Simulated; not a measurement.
# Timings for C10H10Br2Hf: PBE, PBE0 and more

C10H10Br2Hf has 23 atoms, and is taken here as neutral and with spin multiplicity 3, which need not be its ground state. A run at the PBE0-D4/def2-SVP level (286 basis functions) finished in 75 s, on 4 threads of an Arm Neoverse V1.

Neighbour distances: Hf–Br 2.58 Å, Hf–C 2.51 to 2.56 Å, C–C 1.42 to 1.43 Å, C–H 1.10 Å. Single points, computed with an electronic-structure code. Settings: def2-SVP (286 functions); unrestricted; no search from other starts; core potential. Hardware for each run: 4 threads of an Arm Neoverse V1.
- PBE-D4 (started from an earlier run): 27 s; energy −5581.37647 hartree
- r²SCAN-D4 (started from an earlier run): 57 s; energy −5582.39428 hartree
- PBE0-D4: 75 s; energy −5581.55853 hartree

No ratio to PBE-D4 is drawn for r²SCAN-D4 or PBE0-D4, because of different settings or a start from an earlier run.

The PBE0-D4 run was launched with `dft run in.yaml --threads 4 --pin off --events-out ev --progress --plain --max-ram 6963MiB`.

Times are wall-clock times, each measured once on a shared host, where other jobs can slow it. The times of the program are those of a development build of December 2026. The results hold for the settings shown, and need not be converged.
